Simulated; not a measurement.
# The cost of calculations on CH4B2O

CH4B2O has 8 atoms, and is taken here as neutral and with spin multiplicity 1. A run at the CCSD(T)/def2-TZVPP level (180 basis functions) finished in 21 s, on 2 threads of an Intel Xeon 6975P-C (Granite Rapids). Every run below took under a minute.

Neighbour distances include: B–O 1.35 Å, B–C 1.53 to 1.57 Å, O–H 0.96 Å, C–H 1.10 Å. Single points, computed with an electronic-structure code. Settings: def2-TZVPP (180 functions). Each run used 2 threads of an Intel Xeon 6975P-C (Granite Rapids).

| Method | Energy (hartree) | Correlation energy (hartree) | HOMO–LUMO gap (eV) | Wall time | Notes |
| --- | --- | --- | --- | --- | --- |
| PBE-D4 | −165.21259 | – | – | 1.6 s |  |
| r²SCAN-D4 | −165.33276 | – | – | 2.2 s |  |
| B3LYP-D4 | −165.45588 | – | – | 2.1 s |  |
| PBE0-D4 | −165.23153 | – | 4.61 | 1.7 s |  |
| ωB97M-V | −165.37002 | – | – | 5.5 s |  |
| CCSD(T) | −165.08406 | −0.63968 | – | 21 s | 4 frozen orbitals |

At the same numerical settings on the same kind of machine, r²SCAN-D4 took about 1.4 times as long as PBE-D4, ωB97M-V about 3.4 times and CCSD(T) about 13 times.

The CCSD(T) run was launched with `dft run in.yaml --threads 2 --pin off --events-out ev --progress --plain --max-ram 4352MiB`.

Times are wall-clock times, each measured once on a shared host, where other jobs can slow it. The program was a development build of December 2026, and later builds may differ in speed. Unless noted, its times include a search for a lower state from other starts. Results belong to these settings; their convergence is not shown here.
